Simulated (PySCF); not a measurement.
# Timings for C2H8O3Sn: PBE, MP2 and more

C2H8O3Sn has 14 atoms, and is taken here with a charge of +1 and with spin multiplicity 2. A run at the MP2/def2-TZVPP level (317 basis functions) finished in 4.4 min in PySCF, on 4 threads of an Intel Xeon Platinum 8488C (Sapphire Rapids). Every run below took under ten minutes.

Neighbour distances include: Sn–O 1.91 to 1.92 Å, Sn–C 2.42 Å, C–C 1.47 Å, O–H 0.97 Å. Single points, computed with PySCF 2.14.0. Settings: def2-TZVPP (317 functions); unrestricted; density fitting; core potential. Hardware for each run: 4 threads of an Intel Xeon Platinum 8488C (Sapphire Rapids).
- PBE-D4: 56 s; energy −520.52796 hartree
- SVWN5: 50 s; energy −518.16743 hartree
- ωB97M-V: 3.8 min; energy −520.69518 hartree
- B2PLYP (9 frozen orbitals): 8.9 min; energy −520.43356 hartree
- MP2 (9 frozen orbitals): 4.4 min; energy −519.58853 hartree, correlation energy −1.37121 hartree

At the same numerical settings on the same kind of machine, ωB97M-V took about 4.0 times as long as PBE-D4, B2PLYP about 9.4 times and MP2 about 4.7 times.

The MP2 run was launched with `python input.py`.

Each time is the wall time of a single run on a shared host, where other jobs can slow it. Results belong to these settings; their convergence is not shown here.
